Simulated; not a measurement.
# What PBE and B3LYP cost for C7H15GeNO

C7H15GeNO has 25 atoms, and is taken here with a charge of +1 and with spin multiplicity 2. A run at the B3LYP-D4/def2-TZVP level (417 basis functions) finished in 48 s, on 4 threads of an Arm Neoverse V2, building on an earlier run. Every run below took under five minutes.

Neighbour distances include: Ge–N 1.87 Å, Ge–C 1.97 Å, C–O 1.19 Å, C–N 1.21 Å. Single points, computed with an electronic-structure code. Settings: def2-TZVP (417 functions); unrestricted; no search from other starts. Hardware for each run: 4 threads of an Arm Neoverse V2.
- PBE-D4 (started from an earlier run): 27 s; energy −2481.82449 hartree
- B3LYP-D4 (started from an earlier run): 48 s; energy −2482.71943 hartree
- PBE0-D4: 77 s; energy −2481.89922 hartree

No ratio to PBE-D4 is drawn for B3LYP-D4 or PBE0-D4, because of different settings or a start from an earlier run.

The B3LYP-D4 run was launched with `dft run in.yaml --threads 4 --pin off --events-out ev --progress --plain --max-ram 6963MiB`.

Times are wall-clock times, each measured once on a host shared with other jobs, which makes it rough. The times of the program are those of a development build of December 2026. The results hold for the settings shown, and need not be converged.
